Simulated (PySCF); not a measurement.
# The cost of calculations on CH7Ge2NO

CH7Ge2NO (SMILES O=[CH][GeH2][NH][GeH3]) has 12 atoms, and is taken here as neutral and with spin multiplicity 1. A TDDFT calculation at the PBE0/def2-SVPD level (195 basis functions) took 28 s in PySCF, on 1 thread of an Arm Neoverse V2. Every run below took under five minutes.

Neighbour distances include: Ge–N 1.82 to 1.83 Å, Ge–C 2.00 Å, C–O 1.20 Å, Ge–H 1.49 to 1.51 Å. TDDFT calculations with polarisability, run with PySCF 2.14.0 (with in-house routines). Settings: def2-SVPD (195 functions); density fitting.
- PW91 (1 singlet and 2 triplets; Tamm–Dancoff): 89 s on 1 thread of an Intel Xeon at 2.5 GHz; lowest singlet excitation 3.03 eV, HOMO–LUMO gap 2.80 eV
- PBE0 (6 singlets and 2 triplets): 28 s on 1 thread of an Arm Neoverse V2; lowest singlet excitation 3.23 eV, HOMO–LUMO gap 5.30 eV

No cost ratio is given, since the runs differ in hardware and settings.

Each time is the wall time of a single run on a host shared with other jobs, which makes it rough. Results belong to these settings; their convergence is not shown here.
